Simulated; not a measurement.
# What PBE and CCSDT(Q) cost for GeNO

GeNO has 3 atoms, and is taken here with a charge of +1 and with spin multiplicity 3, which need not be its ground state. A run at the CCSDT(Q)/cc-pVDZ level (55 basis functions) took 2.3 min, on 1 thread of an Arm Neoverse V1. Every run below took under five minutes.

Neighbour distances: Ge–O 1.65 Å, Ge–N 2.01 Å. Single points, run with an electronic-structure code.

| Method | Basis | Energy (hartree) | Correlation energy (hartree) | Wall time | Hardware | Notes |
| --- | --- | --- | --- | --- | --- | --- |
| LDA | cc-pVDZ (55 functions) | −2202.27342 | – | 3.3 s | 1 thread, Arm Neoverse V1 | unrestricted |
| PBE | cc-pVDZ (55 functions) | −2205.98033 | – | 11 s | 1 thread, Arm Neoverse V1 | unrestricted |
| r²SCAN | cc-pVDZ (55 functions) | −2206.34926 | – | 17 s | 1 thread, Arm Neoverse V1 | unrestricted; also forces |
| HF | cc-pVDZ (55 functions) | −2204.23526 | – | 7.5 s | 1 thread, Arm Neoverse V1 | unrestricted |
| B3LYP | cc-pVDZ (55 functions) | −2206.46203 | – | 6.5 s | 1 thread, Arm Neoverse V1 | unrestricted |
| PBE0 | cc-pVDZ (55 functions) | −2206.01317 | – | 7.5 s | 1 thread, Arm Neoverse V1 | unrestricted; also forces |
| r²SCANh | cc-pVDZ (55 functions) | −2206.33024 | – | 14 s | 1 thread, Arm Neoverse V1 | unrestricted |
| B2PLYP | cc-pVDZ (55 functions) | −2205.89187 | – | 10 s | 1 thread, Arm Neoverse V1 | 16 frozen orbitals; unrestricted |
| MP2 | cc-pVDZ (55 functions) | −2204.52846 | −0.29320 | 11 s | 1 thread, Arm Neoverse V1 | 11 frozen orbitals; unrestricted |
| RPA@PBE | cc-pVDZ (55 functions) | −2204.72882 | −0.63710 | 14 s | 1 thread, Arm Neoverse V1 | 16 frozen orbitals; unrestricted |
| CCSD(T) | def2-TZVPP (110 functions) | −2204.74671 | −0.53473 | 31 s | 1 × NVIDIA H100 + 2 threads, AMD EPYC 7R13 (Zen 3) | 16 frozen orbitals; restricted open-shell |
| CCSDT(Q) | cc-pVDZ (55 functions) | −2204.58892 | −0.45673 | 2.3 min | 1 thread, Arm Neoverse V1 | 16 frozen orbitals; restricted open-shell |

No ratio to PBE/cc-pVDZ is drawn for the higher levels, because of different hardware or settings or searches for a lower state. ⟨S²⟩ of the unrestricted determinant reaches 3.03, against 2.00 for a pure spin state. The T1 diagnostic reaches 0.072, so coupled cluster is less dependable here than usual. A busy host probably lengthened the run of CCSD(T)/def2-TZVPP.

The CCSDT(Q)/cc-pVDZ run was launched with `dft run in.yaml --threads 1 --pin off --events-out ev --progress --plain --max-ram 2393MiB`.

Times are wall-clock times, each measured once on a host shared with other jobs, which makes it rough. Other jobs may have used the GPU too. The times of the program are those of a development build of December 2026. Unless noted, its times include a search for a lower state from other starts. The results hold for the settings shown, and need not be converged.
